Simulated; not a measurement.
# What r²SCAN and CCSD(T) cost for C4H6N2O

C4H6N2O (SMILES COc1ccn[nH]1) has 13 atoms, and is taken here as neutral and with spin multiplicity 1. A run at the CCSD(T)/def2-SVP level (128 basis functions) needed 28 s, on 2 threads of an Intel Xeon at 2.7 GHz.

Neighbour distances include: C–O 1.34 to 1.42 Å, N–N 1.35 Å, C–N 1.33 to 1.36 Å, C–C 1.39 to 1.42 Å. Single points, run with an electronic-structure code. Hardware for each run: 2 threads of an Intel Xeon at 2.7 GHz.

| Method | Basis | Energy (hartree) | Correlation energy (hartree) | Wall time | Notes |
| --- | --- | --- | --- | --- | --- |
| MP2 | def2-TZVPP (301 functions) | −340.09387 | −1.28449 | 17 s | 7 frozen orbitals |
| CCSD(T) | def2-SVP (128 functions) | −339.54155 | −1.12026 | 28 s | 7 frozen orbitals |

No ratio is drawn from the two times, since the runs differ in settings.

Another geometry was used too. Neighbour distances include: C–O 1.35 to 1.41 Å, N–N 1.34 Å, C–N 1.31 to 1.35 Å, C–C 1.38 to 1.41 Å. Single point, run with an electronic-structure code. Settings: def2-SVP (128 functions); no search from other starts. r²SCAN-D4 took 2.2 s on 2 threads of an Intel Xeon at 2.7 GHz. Result: energy −340.28604 hartree, HOMO–LUMO gap 5.69 eV.

The CCSD(T)/def2-SVP run was launched with `dft run input.yaml --threads 2 --pin off --max-ram 5220MiB --events-out events.jsonl --progress --plain --runs-dir runs`.

Each time is the wall time of a single run on a shared host, where other jobs can slow it. The times of the program are those of a development build of December 2026. Unless noted, its times include a search for a lower state from other starts. The results hold for the settings shown, and need not be converged.
